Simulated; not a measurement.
# Timings for C4H6O2: CAM-B3LYP and B3LYP5

C4H6O2 has 12 atoms, and is taken here with a charge of +1 and with spin multiplicity 2. A run at the B3LYP5/def2-mTZVPP level (154 basis functions) finished in 12 s, on 4 threads of an Arm Neoverse V1.

Neighbour distances: C–O 1.20 to 1.34 Å, C–C 1.32 to 1.51 Å, O–H 0.97 Å, C–H 1.08 to 1.10 Å. Single point with forces, computed with an electronic-structure code. Settings: def2-mTZVPP (154 functions); unrestricted. B3LYP5 took 12 s on 4 threads of an Arm Neoverse V1. Result: energy −306.07022 hartree.

Another geometry was used too. Neighbour distances: C–O 1.15 to 1.29 Å, C–C 1.27 to 1.44 Å, O–H 0.93 Å, C–H 1.04 to 1.05 Å. The geometry need not be a minimum. Single point, run with an electronic-structure code. Settings: def2-SVP (114 functions); unrestricted. CAM-B3LYP-D4 took 3.7 s on 4 threads of an Arm Neoverse V1. Result: energy −305.71817 hartree.

The B3LYP5/def2-mTZVPP run was launched with `dft run in.yaml --threads 4 --pin off --events-out ev --progress --plain --max-ram 10444MiB`.

Times are wall-clock times, each measured once on a shared host, where other jobs can slow it. The times of the program are those of a development build of December 2026. Unless noted, its times include a search for a lower state from other starts. The results hold for the settings shown, and need not be converged.
